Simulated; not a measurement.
# Timings for Si2H3O: PBE, CCSD(T) and more

Si2H3O has 6 atoms, and is taken here as neutral and with spin multiplicity 2. A run at the CCSD(T)/def2-TZVPP level (157 basis functions) took 60 s, on 2 threads of an Arm Neoverse V2. Every run below took under five minutes.

Neighbour distances: Si–Si 2.44 Å, Si–O 1.53 Å, Si–H 1.48 Å. Single points, computed with an electronic-structure code. Settings: def2-TZVPP (157 functions); unrestricted. Each one ran with 2 threads of an Arm Neoverse V2.

| Method | Energy (hartree) | Correlation energy (hartree) | Wall time | Notes |
| --- | --- | --- | --- | --- |
| PBE-D4 | −655.65521 | – | 2.3 s |  |
| r²SCAN-D4 | −655.93711 | – | 6.0 s |  |
| B3LYP-D4 | −656.07859 | – | 3.5 s |  |
| PBE0-D4 | −655.70010 | – | 3.3 s |  |
| ωB97M-V | −655.95435 | – | 12 s |  |
| CCSD(T) | −654.99929 | −0.51066 | 60 s | 11 frozen orbitals |

No ratio to PBE-D4 is drawn for the higher levels, because of different settings or searches for a lower state.

The CCSD(T) run was launched with `dft run in.yaml --threads 2 --pin off --events-out ev --progress --plain --max-ram 4352MiB`.

Each time is the wall time of a single run on a shared host, where other jobs can slow it. The times of the program are those of a development build of December 2026. Unless noted, its times include a search for a lower state from other starts. The results hold for the settings shown, and need not be converged.
